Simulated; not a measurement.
# WH6F2 at 2 levels of theory: results, times and hardware

WH6F2 has 9 atoms, and is taken here as neutral and with spin multiplicity 1. A geometry optimisation at the PBE0-D4/def2-SVPD level (129 basis functions) needed 21 s, on 4 threads of an Intel Xeon Platinum 8488C (Sapphire Rapids). Every run below took under a minute.

Neighbour distances at the start: W–F 1.84 to 1.93 Å, W–H 1.67 to 1.68 Å, H–H 0.72 Å. No bond of normal length joins WH4F2 and H2, which come within 2.13 Å. Geometry optimisation, run with an electronic-structure code. Settings: def2-SVPD (129 functions); core potential. PBE0-D4 took 21 s on 4 threads of an Intel Xeon Platinum 8488C (Sapphire Rapids). Result: energy −270.00482 hartree, dipole 1.75 D.

Neighbour distances at the start: W–F 1.84 to 1.89 Å, W–H 1.68 to 1.71 Å, H–H 0.73 Å. No bond of normal length joins WH4F2 and H2, which come within 2.13 Å. Geometry optimisation, computed with an electronic-structure code. Settings: def2-SVP (90 functions); core potential. PBE took 22 s on 2 threads of an Arm Neoverse V1. Result: energy −270.05755 hartree, dipole 1.71 D.

The PBE0-D4/def2-SVPD run was launched with `dft run input.yaml --threads 4 --pin off --max-ram 5120MiB --backend cpu --events-out ev --progress --plain --runs-dir out`.

Times are wall-clock times, each measured once on a shared host, where other jobs can slow it. The times of the program are those of a development build of December 2026. Unless noted, its times include a search for a lower state from other starts. Results belong to these settings; their convergence is not shown here.
